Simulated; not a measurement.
# The cost of calculations on CH4MgO

CH4MgO (SMILES [CH2]1[OH+][MgH-]1) has 7 atoms, and is taken here as neutral and with spin multiplicity 1. A run at the CCSD(T)/def2-TZVPP level (150 basis functions) needed 75 s, on 1 thread of an Intel Xeon at 2.5 GHz (Skylake/Cascade Lake). Every run below took under five minutes.

Neighbour distances include: Mg–O 1.94 Å, Mg–C 2.07 Å, C–O 1.48 Å, Mg–H 1.59 Å. Single points, run with an electronic-structure code. Hardware for each run: 1 thread of an Intel Xeon at 2.5 GHz (Skylake/Cascade Lake).
- r²SCAN-D4 (def2-SVP, 66 functions; no search from other starts): 3.3 s; energy −315.50876 hartree
- HF (STO-3G, 23 functions): 0.39 s; energy −310.64494 hartree

No cost ratio is given, since the runs differ in settings.

Another geometry was used too. Neighbour distances include: Mg–O 2.04 Å, Mg–C 2.10 Å, C–O 1.50 Å, Mg–H 1.70 Å. Single point, computed with an electronic-structure code. Settings: def2-TZVPP (150 functions). CCSD(T) (3 frozen orbitals) took 75 s on 1 thread of an Intel Xeon at 2.5 GHz (Skylake/Cascade Lake). Result: energy −315.34246 hartree, correlation energy −0.67405 hartree.

The CCSD(T)/def2-TZVPP run was launched with `dft run input.yaml --threads 1 --pin off --max-ram 2610MiB --events-out events.jsonl --progress --plain --runs-dir runs`.

Each time is the wall time of a single run on a host shared with other jobs, which makes it rough. The times of the program are those of a development build of December 2026. Unless noted, its times include a search for a lower state from other starts. Results belong to these settings; their convergence is not shown here.
